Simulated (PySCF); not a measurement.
# C6H13P at 2 levels of theory: results, times and hardware

C6H13P (SMILES CC=PCC(C)C) has 20 atoms, and is taken here as neutral and with spin multiplicity 1. A TDDFT calculation at the PBE0/def2-SVPD level (248 basis functions) needed 48 s in PySCF, on 1 thread of an Arm Neoverse V1.

Neighbour distances: C–P 1.67 to 1.87 Å, C–C 1.49 to 1.53 Å, C–H 1.08 to 1.10 Å. TDDFT calculations with polarisability, run with PySCF 2.14.0 (with in-house routines). Settings: density fitting. Each run used 1 thread of an Arm Neoverse V1.

| Method | Basis | Lowest singlet excitation (eV) | HOMO–LUMO gap (eV) | Wall time | Notes |
| --- | --- | --- | --- | --- | --- |
| LC-ωPBE | STO-3G (52 functions) | 5.61 | 11.70 | 9.8 s | 6 singlets; continuum solvent, chloroform |
| PBE0 | def2-SVPD (248 functions) | 4.59 | 5.62 | 48 s | 6 singlets and 2 triplets |

No ratio is drawn from the two times, since the runs differ in settings.

Each time is the wall time of a single run on a shared host, where other jobs can slow it. The results hold for the settings shown, and need not be converged.
